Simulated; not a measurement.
Timings for Ca31MgS32: PBEsol and HSE06

The system is a supercell of composition Ca31MgS32. A relaxation of the atoms at the HSE06 level (64 atoms, 1×1×1 shifted k mesh) took 25 s, on one NVIDIA GB200 GPU and 8 threads of an Arm Neoverse V2. Every run below took under a minute.

Starting cell: 64 atoms, edges of 11.266 Å, angles of 90°, 22.34 Å³ per atom. Relaxation of the atoms, computed with an electronic-structure code. Further output: populations and analysis of states. Settings: plane waves to 420 eV with PAW; a 1×1×1 shifted k mesh; no spin polarisation; symmetry off. HSE06 took 25 s on one NVIDIA GB200 GPU and 8 threads of an Arm Neoverse V2. Result: gap 4.11 eV.

Starting cell: 64 atoms, edges of 11.266 Å, angles of 90°, 22.34 Å³ per atom. Its atoms' positions may differ from those above. Relaxation of the atoms, computed with an electronic-structure code. Further output: populations. Settings: plane waves to 420 eV with PAW; a 1×1×1 shifted k mesh; no spin polarisation; symmetry off. PBEsol took 4.2 s on one NVIDIA GB200 GPU and 8 threads of an Arm Neoverse V2. Result: gap 2.91 eV.

The HSE06 run was launched with:
    dft run in.yaml --threads 8 --pin off --max-ram 118750MiB --runs-dir r --events-out ev --progress --plain --backend cuda --devices 0, --max-vram 170GiB

Times are wall-clock times, each measured once on a shared host, where other jobs can slow it. Other jobs may have used the GPU too. The program was a development build of December 2026, and later builds may differ in speed. Gaps lie between the cell's highest filled and lowest empty level on the k mesh. Results belong to these settings; their convergence is not shown here.
